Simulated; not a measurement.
# C5H9NO: results and run times by method

C5H9NO (SMILES CC=C(C)N=CO) has 16 atoms, and is taken here as neutral and with spin multiplicity 1. A run at the CCSD(T)/def2-SVP level (143 basis functions) needed 63 s, on 2 threads of an Arm Neoverse V2. Every run below took under five minutes.

Neighbour distances include: C–O 1.33 Å, C–N 1.27 to 1.40 Å, C–C 1.35 to 1.50 Å, O–H 0.97 Å. Single points, run with an electronic-structure code. Each one ran with 2 threads of an Arm Neoverse V2.

| Method | Basis | Energy (hartree) | Correlation energy (hartree) | Wall time | Notes |
| --- | --- | --- | --- | --- | --- |
| MP2 | def2-TZVPP (343 functions) | −325.26410 | −1.27419 | 18 s | 7 frozen orbitals |
| CCSD(T) | def2-SVP (143 functions) | −324.75343 | −1.13311 | 63 s | 7 frozen orbitals |

No cost ratio is given, since the runs differ in settings.

Another geometry was used too. Neighbour distances include: C–O 1.33 Å, C–N 1.25 to 1.40 Å, C–C 1.33 to 1.50 Å, O–H 0.97 Å. Single point, computed with an electronic-structure code. Settings: def2-SVP (143 functions); no search from other starts. r²SCAN-D4 took 2.9 s on 2 threads of an Arm Neoverse V2. Result: energy −325.46741 hartree, HOMO–LUMO gap 4.68 eV.

The CCSD(T)/def2-SVP run was launched with `dft run input.yaml --threads 2 --pin off --max-ram 5220MiB --events-out events.jsonl --progress --plain --runs-dir runs`.

Each time is the wall time of a single run on a shared host, where other jobs can slow it. The program was a development build of December 2026, and later builds may differ in speed. Unless noted, its times include a search for a lower state from other starts. Results belong to these settings; their convergence is not shown here.
